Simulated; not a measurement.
# How long does CCSD(T) take for C4H4N2O?

C4H4N2O (SMILES O=Cc1cn[nH]c1) has 11 atoms, and is taken here as neutral and with spin multiplicity 1. A run at the CCSD(T)/def2-SVP level (118 basis functions) needed 29 s, on 2 threads of an Arm Neoverse V1.

Neighbour distances include: C–O 1.21 Å, N–N 1.35 Å, C–N 1.32 to 1.35 Å, C–C 1.39 to 1.46 Å. Single points, computed with an electronic-structure code. Each run used 2 threads of an Arm Neoverse V1.
- MP2 (def2-TZVPP, 273 functions; 7 frozen orbitals): 11 s; energy −338.91031 hartree, correlation energy −1.25549 hartree
- CCSD(T) (def2-SVP, 118 functions; 7 frozen orbitals): 29 s; energy −338.35959 hartree, correlation energy −1.09228 hartree

No cost ratio is given, since the runs differ in settings.

Another geometry was used too. Neighbour distances include: C–O 1.21 Å, N–N 1.33 Å, C–N 1.31 to 1.34 Å, C–C 1.39 to 1.45 Å. Single point, run with an electronic-structure code. Settings: def2-SVP (118 functions); no search from other starts. r²SCAN-D4 took 2.8 s on 2 threads of an Arm Neoverse V1. Result: energy −339.09470 hartree, HOMO–LUMO gap 3.84 eV.

The CCSD(T)/def2-SVP run was launched with `dft run input.yaml --threads 2 --pin off --max-ram 5220MiB --events-out events.jsonl --progress --plain --runs-dir runs`.

Each time is the wall time of a single run on a host shared with other jobs, which makes it rough. The times of the program are those of a development build of December 2026. Unless noted, its times include a search for a lower state from other starts. The results hold for the settings shown, and need not be converged.
